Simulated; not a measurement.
# How long does r²SCAN take for CH5AlNO?

CH5AlNO (SMILES C[N][AlH][OH]) has 9 atoms, and is taken here as neutral and with spin multiplicity 2. A run at the r²SCAN-D4/def2-SVP level (85 basis functions) took 2.5 s, on 2 threads of an Arm Neoverse V2. Every run below took under ten seconds.

Neighbour distances include: Al–O 1.64 Å, Al–N 1.77 Å, C–N 1.39 Å, Al–H 1.51 Å. Single points, run with an electronic-structure code. Settings: unrestricted. Hardware for each run: 2 threads of an Arm Neoverse V2.

| Method | Basis | Energy (hartree) | Wall time | Notes |
| --- | --- | --- | --- | --- |
| r²SCAN-D4 | def2-SVP (85 functions) | −413.18776 | 2.5 s | no search from other starts |
| HF | STO-3G (29 functions) | −406.88275 | 0.20 s |  |

No cost ratio is given, since the runs differ in settings.

The r²SCAN-D4/def2-SVP run was launched with `dft run input.yaml --threads 2 --pin off --max-ram 4350MiB --events-out events.jsonl --progress --plain --runs-dir runs`.

Each time is the wall time of a single run on a shared host, where other jobs can slow it. The program was a development build of December 2026, and later builds may differ in speed. Unless noted, its times include a search for a lower state from other starts. Results belong to these settings; their convergence is not shown here.
